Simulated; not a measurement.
# C25H8N16OOs: results and run times by method

C25H8N16OOs has 51 atoms, and is taken here as neutral and with spin multiplicity 3, which need not be its ground state. A run at the PBE-QIDH/def2-SVP level (660 basis functions) finished in 35 s, on one NVIDIA H100 GPU and 2 threads of an AMD EPYC 7R13 (Zen 3), building on an earlier run.

Neighbour distances include: Os–N 2.03 to 2.04 Å, Os–C 1.80 Å, C–O 1.16 Å, C–N 1.30 to 1.39 Å. Single points, run with an electronic-structure code. Settings: def2-SVP (660 functions); unrestricted; no search from other starts; density fitting; core potential; started from an earlier run. Hardware for each run: one NVIDIA H100 GPU and 2 threads of an AMD EPYC 7R13 (Zen 3).
- LDA: 11 s; energy −1982.10382 hartree
- PBE-D4: 8.0 s; energy −1996.17743 hartree
- r²SCAN-D4: 12 s; energy −1997.21099 hartree
- B3LYP-D4: 16 s; energy −1998.28035 hartree
- PBE0-D4: 7.0 s; energy −1996.08224 hartree
- PBE-QIDH (42 frozen orbitals): 35 s; energy −1994.96944 hartree

No ratio to PBE-D4 is drawn for the higher levels, because of a start from an earlier run. ⟨S²⟩ of the unrestricted determinant reaches 2.21, against 2.00 for a pure spin state.

The PBE-QIDH run was launched with `dft run in.yaml --threads 2 --pin off --events-out ev --progress --plain --max-ram 20480MiB --backend cuda --devices 0, --max-vram 18GiB`.

Times are wall-clock times, each measured once on a host shared with other jobs, which makes it rough. Other jobs may have used the GPU too. The program was a development build of December 2026, and later builds may differ in speed. The results hold for the settings shown, and need not be converged.
